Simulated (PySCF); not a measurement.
# The cost of calculations on C5H11NSSi

C5H11NSSi (SMILES CC(=S)C1CN[SiH2]C1) has 19 atoms, and is taken here as neutral and with spin multiplicity 1. An NMR calculation at the PBE0/pcSseg-1 level (205 basis functions) needed 96 s in PySCF, on 1 thread of an AMD EPYC. Every run below took under five minutes.

Neighbour distances include: C–S 1.63 Å, Si–N 1.73 Å, Si–C 1.89 Å, C–N 1.45 Å. NMR calculations, computed with PySCF 2.14.0 (with in-house routines). Settings: pcSseg-1 (205 functions); density fitting. Hardware for each run: 1 thread of an AMD EPYC.
- PBE: 2.3 min; mean C shielding 86.5 ppm, mean H shielding 28.24 ppm, HOMO–LUMO gap 2.06 eV
- PBE0 (also field gradients and a triplet excitation): 96 s; mean C shielding 91.6 ppm, mean H shielding 28.44 ppm, HOMO–LUMO gap 4.20 eV

No cost ratio is given, since the runs differ in settings.

Times are wall-clock times, each measured once on a host shared with other jobs, which makes it rough. The results hold for the settings shown, and need not be converged.
